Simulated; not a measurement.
# S3: results and run times by method

S3 has 3 atoms, and is taken here with a charge of +1 and with spin multiplicity 2. A run at the CCSD(T)/def2-TZVPP level (126 basis functions) took 5.5 s, on 4 threads of an Arm Neoverse V1, building on an earlier run.

Neighbour distances: S–S 2.02 to 2.18 Å. Single points, run with an electronic-structure code. Settings: unrestricted; no search from other starts; started from an earlier run. Each one ran with 4 threads of an Arm Neoverse V1.

| Method | Basis | Energy (hartree) | Correlation energy (hartree) | Wall time | Notes |
| --- | --- | --- | --- | --- | --- |
| BLYP-D4 | def2-TZVP (111 functions) | −1194.29102 | – | 1.0 s |  |
| PBE-D4 | def2-TZVP (111 functions) | −1193.77779 | – | 1.1 s |  |
| r²SCAN-D4 | def2-TZVP (111 functions) | −1194.18836 | – | 2.7 s | also forces |
| HF | def2-TZVP (111 functions) | −1192.28843 | – | 1.4 s |  |
| BHLYP-D4 | def2-TZVP (111 functions) | −1194.25339 | – | 2.8 s |  |
| HSE06-D4 | def2-TZVP (111 functions) | −1193.83360 | – | 1.5 s |  |
| ωB97X-V | def2-TZVP (111 functions) | −1194.06996 | – | 7.5 s |  |
| MP2 | def2-TZVP (111 functions) | −1192.76615 | −0.47772 | 0.75 s | 15 frozen orbitals |
| RPA@PBE | def2-TZVP (111 functions) | −1193.05413 | −0.81530 | 1.2 s | 15 frozen orbitals |
| CCSD(T) | def2-TZVPP (126 functions) | −1192.84433 | −0.55567 | 5.5 s | 15 frozen orbitals |

No ratio to PBE-D4/def2-TZVP is drawn for the higher levels, because of different settings or a start from an earlier run.

The CCSD(T)/def2-TZVPP run was launched with `dft run in.yaml --threads 4 --pin off --events-out ev --progress --plain --max-ram 3916MiB`.

Each time is the wall time of a single run on a shared host, where other jobs can slow it. The times of the program are those of a development build of December 2026. The results hold for the settings shown, and need not be converged.
